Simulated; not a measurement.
How long does CCSD(T) take for C3H4ClFSi?

C3H4ClFSi has 10 atoms, and is taken here as neutral and with spin multiplicity 1. A run at the CCSD(T)/def2-SVP level (112 basis functions) took 19 s, on 2 threads of an Intel Xeon at 2.7 GHz.

Neighbour distances include: C–Cl 1.81 Å, Si–F 1.64 Å, Si–C 1.86 to 2.31 Å, C–C 1.36 to 1.52 Å. Single points, computed with an electronic-structure code. Each one ran with 2 threads of an Intel Xeon at 2.7 GHz.

Method   Basis                       Energy (hartree)  Correlation energy (hartree)  Wall time  Notes
MP2      def2-TZVPP (264 functions)  −964.97196        −1.03139                      15 s       14 frozen orbitals
CCSD(T)  def2-SVP (112 functions)    −964.29343        −0.87783                      19 s       14 frozen orbitals

No ratio is drawn from the two times, since the runs differ in settings.

The CCSD(T)/def2-SVP run was launched with:
    dft run input.yaml --threads 2 --pin off --max-ram 4350MiB --events-out events.jsonl --progress --plain --runs-dir runs

Times are wall-clock times, each measured once on a shared host, where other jobs can slow it. The times of the program are those of a development build of December 2026. Unless noted, its times include a search for a lower state from other starts. The results hold for the settings shown, and need not be converged.
